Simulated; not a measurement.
# What MP2 and CCSD(T) cost for C2H5KOSn

C2H5KOSn has 10 atoms, and is taken here as neutral and with spin multiplicity 1. A run at the CCSD(T)/def2-SVP level (117 basis functions) finished in 27 s, on 2 threads of an Arm Neoverse V1.

Neighbour distances include: K–Sn 3.38 Å, Sn–O 2.22 Å, K–O 2.45 Å, C–O 1.33 Å. Single points, run with an electronic-structure code. Settings: core potential. Each one ran with 2 threads of an Arm Neoverse V1.
- MP2 (def2-TZVPP, 246 functions; 12 frozen orbitals): 9.3 s; energy −967.15031 hartree, correlation energy −1.06144 hartree
- CCSD(T) (def2-SVP, 117 functions; 12 frozen orbitals): 27 s; energy −966.51284 hartree, correlation energy −0.68454 hartree

No cost ratio is given, since the runs differ in settings.

The CCSD(T)/def2-SVP run was launched with `dft run input.yaml --threads 2 --pin off --max-ram 4350MiB --events-out events.jsonl --progress --plain --runs-dir runs`.

Each time is the wall time of a single run on a host shared with other jobs, which makes it rough. The times of the program are those of a development build of December 2026. Unless noted, its times include a search for a lower state from other starts. Results belong to these settings; their convergence is not shown here.
